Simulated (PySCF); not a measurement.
# Al2H4O3 at 9 levels of theory: results, times and hardware

Al2H4O3 has 9 atoms, and is taken here as neutral and with spin multiplicity 1. A run at the CCSD(T)/def2-TZVP level (191 basis functions) needed 7.2 min in PySCF, on 2 threads of an Intel Xeon Platinum 8259CL (Cascade Lake).

Neighbour distances: Al–O 1.68 to 1.69 Å, Al–H 1.58 Å, O–H 0.95 Å. Single points, run with PySCF 2.14.0. Settings: density fitting. Each one ran with 2 threads of an Intel Xeon Platinum 8259CL (Cascade Lake).

| Method | Basis | Energy (hartree) | Correlation energy (hartree) | HOMO–LUMO gap (eV) | Dipole (D) | Wall time | Notes |
| --- | --- | --- | --- | --- | --- | --- | --- |
| PBE-D4 | def2-TZVPP (233 functions) | −712.76375 | – | 5.04 | 1.77 | 20 s |  |
| SVWN5 | def2-TZVPP (233 functions) | −709.56107 | – | 4.87 | 1.89 | 14 s |  |
| r²SCAN-D4 | def2-TZVPP (233 functions) | −713.12144 | – | 5.75 | 1.85 | 32 s |  |
| B3LYP-D4 | def2-TZVPP (233 functions) | −713.34339 | – | 6.73 | 1.98 | 14 s |  |
| PBE0-D4 | def2-TZVPP (233 functions) | −712.80910 | – | 7.15 | 1.98 | 14 s |  |
| ωB97M-V | def2-TZVPP (233 functions) | −713.18598 | – | 10.96 | 1.98 | 82 s |  |
| PBE-QIDH | def2-TZVPP (233 functions) | −712.60703 | – | – | – | 14 s | 13 frozen orbitals |
| MP2 | def2-TZVPP (233 functions) | −711.98529 | −0.87138 | – | – | 3.6 s | 13 frozen orbitals |
| CCSD(T) | def2-TZVP (191 functions) | −712.01751 | −0.90759 | – | – | 7.2 min | 13 frozen orbitals |

At the same numerical settings on the same kind of machine, ωB97M-V/def2-TZVPP took about 4.0 times as long as PBE-D4/def2-TZVPP, PBE-QIDH/def2-TZVPP about 0.71 times and MP2/def2-TZVPP about 0.18 times. A ratio under one can come from fewer iterations or a quieter host. No ratio to PBE-D4/def2-TZVPP is drawn for CCSD(T)/def2-TZVP, since the runs differ in settings.

The CCSD(T)/def2-TZVP run was launched with `python input.py`.

Times are wall-clock times, each measured once on a host shared with other jobs, which makes it rough. Results belong to these settings; their convergence is not shown here.
